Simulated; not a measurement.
# BeC23: results and run times by method

The system is a supercell of composition BeC23. A run at the HSE06 level (24 atoms, 1×1×1 shifted k mesh) finished in 3.6 s, on one NVIDIA H100 GPU and 4 threads of an AMD EPYC 7R13 (Zen 3). Every run below took under ten seconds.

Cell: 24 atoms, edges of 5.026, 5.026 and 7.539 Å, angles of 60°, 5.61 Å³ per atom. Single points with forces, populations and analysis of states, computed with an electronic-structure code. Settings: a 1×1×1 shifted k mesh; no spin polarisation; symmetry off.
- r²SCAN (plane waves to 500 eV with PAW): 3.1 s on 4 threads of an AMD EPYC 7R13 (Zen 3); gap 1.25 eV, largest force 0.321 eV/Å
- HSE06 (plane waves to 420 eV with PAW): 3.6 s on one NVIDIA H100 GPU and 4 threads of an AMD EPYC 7R13 (Zen 3); largest force 0.599 eV/Å

No ratio is drawn from the two times, since the runs differ in hardware and settings. At one k point in this cell, the results of HSE06 may be off.

The HSE06 run was launched with `dft run in.yaml --threads 4 --pin off --max-ram 42750MiB --runs-dir r --events-out ev --progress --plain --backend cuda --devices 0, --max-vram 37GiB`.

Each time is the wall time of a single run on a host shared with other jobs, which makes it rough. Other jobs may have used the GPU too. The times of the program are those of a development build of December 2026. Gaps lie between the cell's highest filled and lowest empty level on the k mesh. The 1×1×1 mesh is coarse, and a denser one would cost more. The results hold for the settings shown, and need not be converged.
